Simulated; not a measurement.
# The cost of calculations on Si3PH9O

Si3PH9O (SMILES [SiH3]O[SiH]([SiH3])P) has 14 atoms, and is taken here as neutral and with spin multiplicity 1. A run at the CCSD(T)/def2-SVP level (131 basis functions) took 10 s, on 4 threads of an Arm Neoverse V1.

Neighbour distances include: Si–P 2.28 Å, Si–Si 2.35 Å, Si–O 1.66 to 1.67 Å, P–H 1.43 Å. Single points, computed with an electronic-structure code. Each run used 4 threads of an Arm Neoverse V1.

| Method | Basis | Energy (hartree) | Correlation energy (hartree) | Wall time | Notes |
| --- | --- | --- | --- | --- | --- |
| MP2 | def2-TZVPP (325 functions) | −1288.57507 | −0.76809 | 7.5 s | 21 frozen orbitals |
| CCSD(T) | def2-SVP (131 functions) | −1287.97837 | −0.70441 | 10 s | 21 frozen orbitals |

No ratio is drawn from the two times, since the runs differ in settings.

Another geometry was used too. Neighbour distances include: Si–P 2.25 Å, Si–Si 2.32 Å, Si–O 1.62 to 1.63 Å, P–H 1.38 Å. Single point, computed with an electronic-structure code. Settings: def2-SVP (131 functions); no search from other starts. r²SCAN-D4 took 1.9 s on 4 threads of an Arm Neoverse V1. Result: energy −1289.93907 hartree.

The CCSD(T)/def2-SVP run was launched with `dft run input.yaml --threads 4 --pin off --max-ram 7830MiB --events-out events.jsonl --progress --plain --runs-dir runs`.

Each time is the wall time of a single run on a shared host, where other jobs can slow it. The program was a development build of December 2026, and later builds may differ in speed. Unless noted, its times include a search for a lower state from other starts. Results belong to these settings; their convergence is not shown here.
